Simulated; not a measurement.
# BeCo at 2 levels of theory: results, times and hardware

The system is a crystal of composition BeCo. A run at the r²SCAN level (4 atoms, 6×6×4 k mesh) needed 3.9 s, on 1 thread of an AMD EPYC 9R45 (Zen 5). Every run below took under a minute.

Cell: 4 atoms, space group P6_3/mmc, edges of 3.018, 3.018 and 4.312 Å, angles of 90°, 90° and 120°, 8.51 Å³ per atom. Single points with forces, stress and populations, run with an electronic-structure code. Settings: a 6×6×4 k mesh; spin-polarised.
- PBE (plane waves to 420 eV with PAW): 3.7 s on 1 thread of an Arm Neoverse V2; no gap, pressure 26.7 GPa, net moment 1.48 μB
- r²SCAN (plane waves to 500 eV with PAW): 3.9 s on 1 thread of an AMD EPYC 9R45 (Zen 5); no gap, pressure 25.1 GPa, net moment 1.83 μB

No ratio is drawn from the two times, since the runs differ in hardware and settings.

The starting cell is the same as above. Relaxation of cell and atoms, computed with an electronic-structure code. Further output: populations. Settings: plane waves to 500 eV with PAW; a 6×6×4 k mesh; spin-polarised. r²SCAN took 16 s on 1 thread of an AMD EPYC 9R45 (Zen 5). Result: relaxed volume 9.69 Å³/atom, no gap, net moment 1.80 μB.

The r²SCAN (single point) run was launched with `dft run input.yaml --threads 1 --pin off --max-ram 3072MiB --backend cpu --events-out ev --progress --plain --runs-dir out`.

Each time is the wall time of a single run on a host shared with other jobs, which makes it rough. The times of the program are those of a development build of December 2026. Some runs may not have reached the lowest state. Results belong to these settings; their convergence is not shown here.
